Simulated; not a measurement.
# BGeHO: results and run times by method

BGeHO has 4 atoms, and is taken here with a charge of +1 and with spin multiplicity 2. A run at the CCSDT(Q)/cc-pVTZ level (117 basis functions) finished in 48 s, on one NVIDIA H100 GPU and 2 threads of an AMD EPYC 7R13 (Zen 3). Every run below took under a minute.

Neighbour distances: Ge–O 1.87 Å, B–O 1.25 Å, B–H 1.19 Å. Single points, run with an electronic-structure code. Settings: cc-pVTZ (117 functions); unrestricted.

| Method | Energy (hartree) | Correlation energy (hartree) | Wall time | Hardware | Notes |
| --- | --- | --- | --- | --- | --- |
| PBE | −2177.03139 | – | 1.8 s | 1 × NVIDIA H100 + 2 threads, AMD EPYC 7R13 (Zen 3) |  |
| r²SCAN | −2177.39563 | – | 2.9 s | 1 × NVIDIA H100 + 2 threads, AMD EPYC 7R13 (Zen 3) |  |
| HF | −2175.33008 | – | 16 s | 1 thread, AMD EPYC 7R13 (Zen 3) |  |
| B3LYP | −2177.51869 | – | 2.4 s | 1 × NVIDIA H100 + 2 threads, AMD EPYC 7R13 (Zen 3) |  |
| PBE0 | −2177.08000 | – | 2.3 s | 1 × NVIDIA H100 + 2 threads, AMD EPYC 7R13 (Zen 3) |  |
| ωB97M-V | −2177.32220 | – | 3.7 s | 1 × NVIDIA H100 + 2 threads, AMD EPYC 7R13 (Zen 3) |  |
| B2PLYP | −2176.98581 | – | 2.7 s | 1 × NVIDIA H100 + 2 threads, AMD EPYC 7R13 (Zen 3) | 16 frozen orbitals |
| RPA@PBE | −2175.91372 | −0.63698 | 2.5 s | 1 × NVIDIA H100 + 2 threads, AMD EPYC 7R13 (Zen 3) | 16 frozen orbitals |
| CCSD(T) | −2175.73486 | −0.40476 | 8.0 s | 1 × NVIDIA H100 + 2 threads, AMD EPYC 7R13 (Zen 3) | 16 frozen orbitals |
| CCSDT(Q) | −2175.73648 | −0.40637 | 48 s | 1 × NVIDIA H100 + 2 threads, AMD EPYC 7R13 (Zen 3) | 16 frozen orbitals |

No ratio to PBE is drawn for the higher levels, because of searches for a lower state. CCSDT(Q) lies 1.62 millihartree below CCSD(T).

The CCSDT(Q) run was launched with `dft run in.yaml --threads 2 --pin off --events-out ev --progress --plain --max-ram 23808MiB --backend cuda --devices 0, --max-vram 18GiB`.

Each time is the wall time of a single run on a shared host, where other jobs can slow it. Other jobs may have used the GPU too. The program was a development build of December 2026, and later builds may differ in speed. Unless noted, its times include a search for a lower state from other starts. Results belong to these settings; their convergence is not shown here.
